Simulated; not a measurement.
C4H10OS: results and run times by method

C4H10OS has 16 atoms, and is taken here with a charge of +1 and with spin multiplicity 2. A run at the CCSD(T)/def2-TZVPP level (337 basis functions) took 64 s, on one NVIDIA H100 GPU and 2 threads of an AMD EPYC 7R13 (Zen 3). Every run below took under five minutes.

Neighbour distances: S–O 1.49 Å, C–S 1.81 to 1.82 Å, C–C 1.51 Å, C–H 1.09 Å. Single points, run with an electronic-structure code. Settings: unrestricted. Each run used one NVIDIA H100 GPU and 2 threads of an AMD EPYC 7R13 (Zen 3).

Method     Basis                       Energy (hartree)  Correlation energy (hartree)  Wall time  Notes
PBE-D4     def2-TZVPP (337 functions)  −631.17576        –                             12 s
r²SCAN-D4  def2-TZVPP (337 functions)  −631.47705        –                             18 s
B3LYP-D4   def2-TZVPP (337 functions)  −631.67336        –                             9.0 s
PBE0-D4    def2-TZVPP (337 functions)  −631.22726        –                             13 s
ωB97M-V    def2-TZVPP (337 functions)  −631.48767        –                             15 s
B2PLYP     def2-TZVPP (337 functions)  −631.29591        –                             15 s       10 frozen orbitals
MP2        def2-QZVPP (655 functions)  −630.64804        −1.14335                      18 s       10 frozen orbitals
CCSD(T)    def2-TZVPP (337 functions)  −630.67125        −1.18979                      64 s       10 frozen orbitals

No ratio to PBE-D4/def2-TZVPP is drawn for the higher levels, because of different settings or searches for a lower state. A busy host probably lengthened several of these runs.

The CCSD(T)/def2-TZVPP run was launched with:
    dft run in.yaml --threads 2 --pin off --events-out ev --progress --plain --max-ram 32768MiB --backend cuda --devices 0, --max-vram 18GiB

Each time is the wall time of a single run on a host shared with other jobs, which makes it rough. Other jobs may have used the GPU too. The times of the program are those of a development build of December 2026. Unless noted, its times include a search for a lower state from other starts. Results belong to these settings; their convergence is not shown here.
